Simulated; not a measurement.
# What LDA and CCSD(T) cost for C3H7Si

C3H7Si (SMILES [CH]=C[SiH2]C) has 11 atoms, and is taken here as neutral and with spin multiplicity 2. A run at the CCSD(T)/def2-TZVPP level (233 basis functions) needed 7.9 min, on 4 threads of an Intel Xeon Platinum 8488C (Sapphire Rapids).

Neighbour distances: Si–C 1.87 to 1.88 Å, C–C 1.30 Å, Si–H 1.49 Å, C–H 1.08 to 1.10 Å. Single points, run with an electronic-structure code. Settings: unrestricted. Each one ran with 4 threads of an Intel Xeon Platinum 8488C (Sapphire Rapids).

| Method | Basis | Energy (hartree) | Correlation energy (hartree) | Dipole (D) | Wall time | Notes |
| --- | --- | --- | --- | --- | --- | --- |
| LDA | def2-TZVPP (233 functions) | −405.67343 | – | – | 1.1 s |  |
| BLYP-D4 | def2-TZVPP (233 functions) | −407.92968 | – | – | 1.9 s |  |
| B97M-V | def2-TZVPP (233 functions) | −407.90962 | – | – | 6.5 s |  |
| r²SCAN-D4 | def2-TZVPP (233 functions) | −407.88251 | – | 0.85 | 3.6 s | also forces |
| CAM-B3LYP-D4 | def2-TZVPP (233 functions) | −407.92084 | – | – | 4.1 s |  |
| HSE06-D4 | def2-TZVPP (233 functions) | −407.69825 | – | – | 3.7 s |  |
| PBE0-D4 | def2-TZVPP (233 functions) | −407.71294 | – | – | 3.5 s |  |
| B2PLYP | def2-TZVPP (233 functions) | −407.74395 | – | – | 4.9 s | 8 frozen orbitals |
| MP2 | def2-QZVPP (451 functions) | −407.23156 | −0.62217 | – | 24 s | 8 frozen orbitals |
| RPA@PBE | def2-TZVPP (233 functions) | −407.60365 | −1.05856 | – | 3.8 s | 8 frozen orbitals |
| CCSD(T) | def2-TZVPP (233 functions) | −407.26566 | −0.67062 | – | 7.9 min | 8 frozen orbitals |

No ratio to LDA/def2-TZVPP is drawn for the higher levels, because of different settings or searches for a lower state. ⟨S²⟩ of the unrestricted determinant reaches 0.93, against 0.75 for a pure spin state.

The CCSD(T)/def2-TZVPP run was launched with `dft run in.yaml --threads 4 --pin off --events-out ev --progress --plain --max-ram 10444MiB`.

Times are wall-clock times, each measured once on a host shared with other jobs, which makes it rough. The program was a development build of December 2026, and later builds may differ in speed. Unless noted, its times include a search for a lower state from other starts. The results hold for the settings shown, and need not be converged.
